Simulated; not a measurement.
CH2BF3 at 4 levels of theory: results, times and hardware

CH2BF3 (SMILES FBC(F)F) has 7 atoms, and is taken here as neutral and with spin multiplicity 1. A run at the MP2/def2-TZVPP level (183 basis functions) needed 10 s, on 1 thread of an Intel Xeon at 2.5 GHz (Skylake/Cascade Lake). Every run below took under a minute.

Neighbour distances include: C–F 1.37 Å, B–F 1.32 Å, B–C 1.60 Å, C–H 1.11 Å. Single points, computed with an electronic-structure code. Each run used 1 thread of an Intel Xeon at 2.5 GHz (Skylake/Cascade Lake).

Method   Basis                       Energy (hartree)  Correlation energy (hartree)  HOMO–LUMO gap (eV)  Dipole (D)  Wall time  Notes
PBE0     def2-TZVPD (212 functions)  −363.51367        –                             7.42                1.10        14 s       also forces
MP2      def2-TZVPP (183 functions)  −363.23252        −1.00125                      –                   –           10 s       5 frozen orbitals
CCSD(T)  def2-SVP (80 functions)     −362.58541        −0.80310                      –                   –           11 s       5 frozen orbitals

No ratio to PBE0/def2-TZVPD is drawn for MP2/def2-TZVPP or CCSD(T)/def2-SVP, since the runs differ in settings.

Another geometry was used too. Neighbour distances include: C–F 1.37 Å, B–F 1.30 Å, B–C 1.62 Å, C–H 1.10 Å. Single point, computed with an electronic-structure code. Settings: def2-SVP (80 functions); no search from other starts. r²SCAN-D4 took 2.7 s on 1 thread of an Intel Xeon at 2.5 GHz (Skylake/Cascade Lake). Result: energy −363.26791 hartree, HOMO–LUMO gap 5.30 eV.

The MP2/def2-TZVPP run was launched with:
    dft run input.yaml --threads 1 --pin off --max-ram 2610MiB --events-out events.jsonl --progress --plain --runs-dir runs

Times are wall-clock times, each measured once on a shared host, where other jobs can slow it. The program was a development build of December 2026, and later builds may differ in speed. Unless noted, its times include a search for a lower state from other starts. The results hold for the settings shown, and need not be converged.
